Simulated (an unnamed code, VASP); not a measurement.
# The cost of calculations on Ir6O12

The system is a slab of composition Ir6O12. A relaxation of the atoms at the r²SCAN level (18 atoms, 10×8×1 k mesh) took 9.8 min in the unnamed code, on 4 threads of an Intel Xeon at 2.5 GHz (Skylake/Cascade Lake).

Starting cell: 18 atoms, edges of 4.492, 5.489 and 20.754 Å, angles of 90°. Relaxation of the atoms, computed with the unnamed code. Further output: fields on a grid. Settings: plane waves to 500 eV with PAW (an earlier set); a 10×8×1 k mesh; no spin polarisation. r²SCAN took 9.8 min on 4 threads of an Intel Xeon at 2.5 GHz (Skylake/Cascade Lake). Result: no gap.

Another structure of this composition, at the start: 18 atoms, edges of 3.160, 4.500 and 26.978 Å, angles of 90°. Relaxation of the atoms, computed with VASP 6.6.1. Settings: plane waves to 520 eV with PAW (Ir, O); an 8×7×1 k mesh; no spin polarisation; PBE. Result: no gap.

The r²SCAN run was launched with `dft run input.yaml --threads 4 --pin off --max-ram 12288MiB --backend cpu --events-out ev --progress --plain --runs-dir out`.

Each time is the wall time of a single run on a host shared with other jobs, which makes it rough. The unnamed code was a development build of December 2026, and later builds may differ in speed. The results hold for the settings shown, and need not be converged.
